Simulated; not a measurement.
# CH6OSiSn at 11 levels of theory: results, times and hardware

CH6OSiSn (SMILES [SnH3][CH]1O[SiH2]1) has 10 atoms, and is taken here as neutral and with spin multiplicity 1. A run at the CCSD(T)/def2-TZVPP level (238 basis functions) needed 2.4 min, on 4 threads of an Arm Neoverse V1.

Neighbour distances include: Sn–C 2.14 Å, Si–O 1.66 Å, Si–C 1.80 Å, C–O 1.49 Å. Single points, run with an electronic-structure code. Settings: core potential. Each run used 4 threads of an Arm Neoverse V1.

| Method | Basis | Energy (hartree) | Correlation energy (hartree) | HOMO–LUMO gap (eV) | Dipole (D) | Wall time | Notes |
| --- | --- | --- | --- | --- | --- | --- | --- |
| BLYP-D4 | def2-TZVPP (238 functions) | −620.65308 | – | 4.53 | – | 2.0 s |  |
| revPBE-D4 | def2-TZVPP (238 functions) | −620.70296 | – | 4.59 | – | 1.9 s |  |
| B97M-V | def2-TZVPP (238 functions) | −620.64321 | – | 5.04 | – | 8.0 s |  |
| r²SCAN-D4 | def2-TZVPP (238 functions) | −620.72622 | – | 5.09 | 1.70 | 4.6 s | also forces |
| CAM-B3LYP-D4 | def2-TZVPP (238 functions) | −620.67949 | – | 8.90 | – | 3.3 s |  |
| HSE06-D4 | def2-TZVPP (238 functions) | −620.47422 | – | 5.87 | – | 3.1 s |  |
| PBE0-D4 | def2-TZVPP (238 functions) | −620.48902 | – | 6.64 | – | 2.5 s |  |
| PBE-QIDH | def2-TZVPP (238 functions) | −620.18495 | – | – | – | 5.5 s | 11 frozen orbitals |
| MP2 | def2-QZVPP (446 functions) | −619.63286 | −1.11322 | – | – | 17 s | 11 frozen orbitals |
| RPA@PBE | def2-TZVPP (238 functions) | −619.81122 | −1.37337 | – | – | 5.5 s | 11 frozen orbitals |
| CCSD(T) | def2-TZVPP (238 functions) | −619.42757 | −0.92461 | – | – | 2.4 min | 11 frozen orbitals |

On like hardware and at like settings, PBE-QIDH/def2-TZVPP took about 2.7 times as long as BLYP-D4/def2-TZVPP, RPA@PBE/def2-TZVPP about 2.7 times and CCSD(T)/def2-TZVPP about 71 times. No ratio to BLYP-D4/def2-TZVPP is drawn for r²SCAN-D4/def2-TZVPP or MP2/def2-QZVPP, since the runs differ in settings.

The CCSD(T)/def2-TZVPP run was launched with `dft run in.yaml --threads 4 --pin off --events-out ev --progress --plain --max-ram 10444MiB`.

Each time is the wall time of a single run on a shared host, where other jobs can slow it. The times of the program are those of a development build of December 2026. Unless noted, its times include a search for a lower state from other starts. Results belong to these settings; their convergence is not shown here.
